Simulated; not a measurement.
C3H11GeNO: results and run times by method

C3H11GeNO (SMILES C[O][GeH2][N](C)C) has 17 atoms, and is taken here as neutral and with spin multiplicity 1. A run at the r²SCAN-D4/def2-SVP level (157 basis functions) finished in 2.5 s, on 4 threads of an Arm Neoverse V1. Every run below took under ten seconds.

Neighbour distances include: Ge–O 1.76 Å, Ge–N 1.81 Å, C–O 1.41 Å, C–N 1.45 Å. Single points, computed with an electronic-structure code. Each run used 4 threads of an Arm Neoverse V1.

Method     Basis                     Energy (hartree)  Wall time  Notes
r²SCAN-D4  def2-SVP (157 functions)  −2327.31069       2.5 s      no search from other starts
HF         STO-3G (54 functions)     −2297.98939       0.26 s

No cost ratio is given, since the runs differ in settings.

The r²SCAN-D4/def2-SVP run was launched with:
    dft run input.yaml --threads 4 --pin off --max-ram 7830MiB --events-out events.jsonl --progress --plain --runs-dir runs

Each time is the wall time of a single run on a shared host, where other jobs can slow it. The program was a development build of December 2026, and later builds may differ in speed. Unless noted, its times include a search for a lower state from other starts. Results belong to these settings; their convergence is not shown here.
